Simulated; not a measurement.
# C3H2Sn: results and run times by method

C3H2Sn (SMILES [C]1=[C]2[CH2][Sn]=12) has 6 atoms, and is taken here as neutral and with spin multiplicity 1. A run at the CCSD(T)/def2-TZVP level (155 basis functions) needed 73 s, on 1 thread of an Arm Neoverse V1.

Neighbour distances: Sn–C 2.21 to 2.44 Å, C–C 1.29 to 1.42 Å, C–H 1.10 Å. Single points, run with an electronic-structure code. Settings: core potential. Hardware for each run: 1 thread of an Arm Neoverse V1.
- PBE0 (def2-TZVPD, 185 functions; also forces): 9.3 s; energy −329.61264 hartree, HOMO–LUMO gap 3.56 eV, dipole 4.57 D
- CCSD(T) (def2-TZVP, 155 functions; 7 frozen orbitals): 73 s; energy −328.84544 hartree, correlation energy −0.80314 hartree

No ratio is drawn from the two times, since the runs differ in settings.

Another geometry was used too. Neighbour distances: Sn–C 2.25 to 2.38 Å, C–C 1.28 to 1.41 Å, C–H 1.09 Å. Single point, run with an electronic-structure code. Settings: def2-SVP (78 functions); no search from other starts; core potential. r²SCAN-D4 took 2.3 s on 1 thread of an Arm Neoverse V1. Result: energy −329.61783 hartree.

The CCSD(T)/def2-TZVP run was launched with `dft run input.yaml --threads 1 --pin off --max-ram 2610MiB --events-out events.jsonl --progress --plain --runs-dir runs`.

Each time is the wall time of a single run on a host shared with other jobs, which makes it rough. The program was a development build of December 2026, and later builds may differ in speed. Unless noted, its times include a search for a lower state from other starts. Results belong to these settings; their convergence is not shown here.
